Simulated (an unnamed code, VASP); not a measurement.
# BeS at 2 levels of theory: results, times and hardware

The system is a periodic cell of composition BeS. A relaxation of cell and atoms at the r²SCAN+rVV10 level (8 atoms, 2×6×6 k mesh) took 60 s in the unnamed code, on 2 threads of an AMD EPYC 7R13 (Zen 3).

Starting cell: 8 atoms, edges of 11.227, 3.453 and 3.453 Å, angles of 90°, 16.74 Å³ per atom. Relaxation of cell and atoms, computed with the unnamed code. Settings: plane waves to 500 eV with PAW; a 2×6×6 k mesh; no spin polarisation. r²SCAN+rVV10 took 60 s on 2 threads of an AMD EPYC 7R13 (Zen 3). Result: relaxed volume 16.02 Å³/atom, gap 3.79 eV.

Another cell: 8 atoms, space group Pnma, edges of 6.209, 3.495 and 5.957 Å, angles of 90°, 16.16 Å³ per atom. Single point with forces and stress, run with VASP 6.6.1. Settings: plane waves to 520 eV with PAW (Be, S); a 4×6×4 k mesh; no spin polarisation; PBE. Result: gap 4.09 eV, pressure 0.0 GPa, largest force 0.008 eV/Å.

The r²SCAN+rVV10 run was launched with `dft run input.yaml --threads 2 --pin off --max-ram 20275MiB --backend cpu --events-out ev --progress --plain --runs-dir out`.

Each time is the wall time of a single run on a host shared with other jobs, which makes it rough. The times of the unnamed code are those of a development build of December 2026. Gaps are read on the k mesh, which can miss the band edges. The results hold for the settings shown, and need not be converged.
